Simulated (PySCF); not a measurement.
# C5H11FOSi2: results and run times by method

C5H11FOSi2 (SMILES FC1([SiH]2CC[SiH2]O2)CC1) has 20 atoms, and is taken here as neutral and with spin multiplicity 1. A run at the PBE0/def2-SVP level (189 basis functions) needed 16 s in PySCF, on 1 thread of an Arm Neoverse V1. Every run below took under a minute.

Neighbour distances include: Si–O 1.63 to 1.64 Å, Si–C 1.89 to 1.91 Å, C–F 1.38 Å, C–C 1.50 to 1.54 Å. NMR calculation, run with PySCF 2.14.0 (with in-house routines). Settings: 6-31G* (156 functions); density fitting. ωB97X-D took 34 s on 1 thread of an Arm Neoverse V1. Result: mean C shielding 175.5 ppm, mean H shielding 30.42 ppm, HOMO–LUMO gap 11.97 eV.

The geometry is the same as above. Single point, run with PySCF 2.14.0 (with in-house routines). Settings: def2-SVP (189 functions); density fitting. PBE0 took 16 s on 1 thread of an Arm Neoverse V1. Result: energy −950.13871 hartree, HOMO–LUMO gap 8.51 eV, dipole 3.03 D.

Times are wall-clock times, each measured once on a host shared with other jobs, which makes it rough. Results belong to these settings; their convergence is not shown here.
